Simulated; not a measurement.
# C3H10SSi: results and run times by method

C3H10SSi (SMILES CSC(C)[SiH3]) has 15 atoms, and is taken here as neutral and with spin multiplicity 1. A geometry optimisation at the PBE0/STO-3G level (43 basis functions) took 20 s, on 1 thread of an Arm Neoverse V1. Every run below took under a minute.

Neighbour distances at the start include: C–S 1.76 to 1.86 Å, Si–C 1.92 Å, C–C 1.49 Å, Si–H 1.47 to 1.51 Å. Geometry optimisations, computed with an electronic-structure code.

| Method | Basis | Energy (hartree) | Dipole (D) | Wall time | Hardware |
| --- | --- | --- | --- | --- | --- |
| revPBE-D4 | def2-SVP (128 functions) | −807.57297 | 1.85 | 33 s | 2 threads, Arm Neoverse V1 |
| PBE0 | STO-3G (43 functions) | −798.47411 | 0.96 | 20 s | 1 thread, Arm Neoverse V1 |

No ratio is drawn from the two times, since the runs differ in hardware and settings.

The PBE0/STO-3G run was launched with `dft run input.yaml --threads 1 --pin off --max-ram 2048MiB --backend cpu --events-out ev --progress --plain --runs-dir out`.

Each time is the wall time of a single run on a host shared with other jobs, which makes it rough. The program was a development build of December 2026, and later builds may differ in speed. Unless noted, its times include a search for a lower state from other starts. Results belong to these settings; their convergence is not shown here.
